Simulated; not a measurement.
# The cost of calculations on C2H6N

C2H6N (SMILES C[CH-]N) has 9 atoms, and is taken here with a charge of −1 and with spin multiplicity 1. A run at the CCSD(T)/def2-TZVPPD level (213 basis functions) finished in 66 s, on 2 threads of an Arm Neoverse V2. Every run below took under five minutes.

Neighbour distances: C–N 1.47 Å, C–C 1.50 Å, N–H 1.01 to 1.04 Å, C–H 1.10 to 1.14 Å. Single points, computed with an electronic-structure code. Settings: def2-TZVPPD (213 functions). Each run used 2 threads of an Arm Neoverse V2.
- PBE-D4: 2.3 s; energy −134.37681 hartree
- r²SCAN-D4: 3.6 s; energy −134.46400 hartree
- B3LYP-D4: 2.9 s; energy −134.56731 hartree
- PBE0-D4: 2.5 s; energy −134.38579 hartree, HOMO–LUMO gap 2.81 eV
- ωB97M-V: 9.5 s; energy −134.47360 hartree
- CCSD(T) (3 frozen orbitals): 66 s; energy −134.26410 hartree, correlation energy −0.65331 hartree

At the same numerical settings on the same kind of machine, r²SCAN-D4 took about 1.6 times as long as PBE-D4, ωB97M-V about 4.2 times and CCSD(T) about 29 times. The highest filled level lies above zero in at least one run, where the extra charge is then held only by the finite basis.

The CCSD(T) run was launched with `dft run in.yaml --threads 2 --pin off --events-out ev --progress --plain --max-ram 4352MiB`.

Each time is the wall time of a single run on a shared host, where other jobs can slow it. The program was a development build of December 2026, and later builds may differ in speed. Unless noted, its times include a search for a lower state from other starts. Results belong to these settings; their convergence is not shown here.
